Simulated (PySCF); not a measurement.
# Timings for C8H10CeO2: HF, PBE0 and more

C8H10CeO2 has 21 atoms, and is taken here as neutral and with spin multiplicity 1. A run at the PBE0 level (220 basis functions) finished in 25 s in PySCF, on 4 threads of an Arm Neoverse V1, building on an earlier run. Every run below took under five minutes.

Neighbour distances include: Ce–O 2.09 Å, Ce–C 2.64 to 2.73 Å, C–C 1.42 to 1.43 Å, O–H 0.97 Å. Single points with forces, run with PySCF 2.14.0. Settings: Ce lcecp-2-SVP with ECP46, C def2-SVP, H def2-SVP, O def2-SVP (220 functions); density fitting; started from an earlier run. Each one ran with 4 threads of an Arm Neoverse V1.

| Method | Energy (hartree) | HOMO–LUMO gap (eV) | Dipole (D) | Wall time |
| --- | --- | --- | --- | --- |
| HF | −496.27357 | 8.98 | 2.26 | 17 s |
| CAM-B3LYP | −499.37486 | 6.75 | 2.65 | 64 s |
| PBE0 | −499.13358 | 4.83 | 2.64 | 25 s |
| TPSSh | −499.69793 | 3.94 | 2.69 | 45 s |

No ratio to HF is drawn for CAM-B3LYP, PBE0 or TPSSh, because of a start from an earlier run.

The PBE0 run was launched with `OMP_NUM_THREADS=4 python run.py`.

Times are wall-clock times, each measured once on a host shared with other jobs, which makes it rough. Results belong to these settings; their convergence is not shown here.
